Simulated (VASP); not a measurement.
# Co2Si: results and run times by method

The system is a crystal of composition Co2Si. A relaxation of cell and atoms at the r²SCAN level (3 atoms, 6×6×6 k mesh) took 19 min in VASP, with 1 MPI rank on an Intel Xeon.

Starting cell: 3 atoms, space group P6/mmm, edges of 3.235, 3.235 and 3.493 Å, angles of 90°, 90° and 120°, 10.56 Å³ per atom. Relaxations of cell and atoms, run with VASP 6.6.1. Further output: populations. Settings: plane waves to 600 eV with PAW (Co, Si); a 6×6×6 k mesh; spin-polarised.

| Method | Relaxed volume (Å³/atom) | Gap (eV) | Net moment (μB) | Wall time | Hardware |
| --- | --- | --- | --- | --- | --- |
| PBE | 10.89 | none | 0.00 | 5.2 min | 1 MPI rank, AMD EPYC 9R45 (Zen 5) |
| r²SCAN | 10.95 | none | 2.80 | 19 min | 1 MPI rank, Intel Xeon |

No ratio is drawn from the two times, since the runs differ in hardware and settings. The cell relaxes to 10.95 Å³ per atom with r²SCAN, against 10.89 with PBE. The time of r²SCAN includes a first step with PBE, which took 25 s.

Each step of the r²SCAN run was launched with `mpirun -np 1 vasp_std > vasp.out`.

Each time is the wall time of a single run on a shared host, where other jobs can slow it. The results hold for the settings shown, and need not be converged.
